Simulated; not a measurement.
# What r²SCAN and CCSD(T) cost for CH10GeSi2

CH10GeSi2 (SMILES [CH3][GeH]([SiH3])[SiH3]) has 14 atoms, and is taken here as neutral and with spin multiplicity 1. A run at the CCSD(T)/def2-SVP level (132 basis functions) needed 24 s, on 2 threads of an Arm Neoverse V2. Every run below took under a minute.

Neighbour distances include: Ge–Si 2.38 Å, Ge–C 1.96 Å, Ge–H 1.55 Å, Si–H 1.50 Å. Single points, run with an electronic-structure code. Hardware for each run: 2 threads of an Arm Neoverse V2.

| Method | Basis | Energy (hartree) | Correlation energy (hartree) | Wall time | Notes |
| --- | --- | --- | --- | --- | --- |
| MP2 | def2-TZVPP (303 functions) | −2697.66608 | −0.70434 | 12 s | 20 frozen orbitals |
| CCSD(T) | def2-SVP (132 functions) | −2697.12325 | −0.67558 | 24 s | 20 frozen orbitals |

No cost ratio is given, since the runs differ in settings.

Another geometry was used too. Neighbour distances include: Ge–Si 2.35 Å, Ge–C 1.99 Å, Ge–H 1.53 Å, Si–H 1.46 to 1.47 Å. Single point, computed with an electronic-structure code. Settings: def2-SVP (132 functions); no search from other starts. r²SCAN-D4 took 2.0 s on 2 threads of an Intel Xeon Platinum 8375C (Ice Lake). Result: energy −2699.54514 hartree.

The CCSD(T)/def2-SVP run was launched with `dft run input.yaml --threads 2 --pin off --max-ram 5220MiB --events-out events.jsonl --progress --plain --runs-dir runs`.

Times are wall-clock times, each measured once on a host shared with other jobs, which makes it rough. The times of the program are those of a development build of December 2026. Unless noted, its times include a search for a lower state from other starts. Results belong to these settings; their convergence is not shown here.
